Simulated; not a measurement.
# The cost of calculations on GePNH2O

GePNH2O (SMILES [N]1=[Ge]2[O][PH2]12) has 6 atoms, and is taken here as neutral and with spin multiplicity 1. A run at the r²SCAN-D4/def2-SVP level (88 basis functions) took 1.4 s, on 2 threads of an Arm Neoverse V2. Every run below took under ten seconds.

Neighbour distances include: Ge–P 2.51 Å, Ge–O 2.25 Å, Ge–N 1.79 Å, P–O 1.53 Å. Single points, computed with an electronic-structure code. Each one ran with 2 threads of an Arm Neoverse V2.
- r²SCAN-D4 (def2-SVP, 88 functions; no search from other starts): 1.4 s; energy −2548.96526 hartree
- HF (STO-3G, 39 functions): 0.16 s; energy −2517.24424 hartree

No cost ratio is given, since the runs differ in settings.

The r²SCAN-D4/def2-SVP run was launched with `dft run input.yaml --threads 2 --pin off --max-ram 4350MiB --events-out events.jsonl --progress --plain --runs-dir runs`.

Each time is the wall time of a single run on a host shared with other jobs, which makes it rough. The times of the program are those of a development build of December 2026. Unless noted, its times include a search for a lower state from other starts. The results hold for the settings shown, and need not be converged.
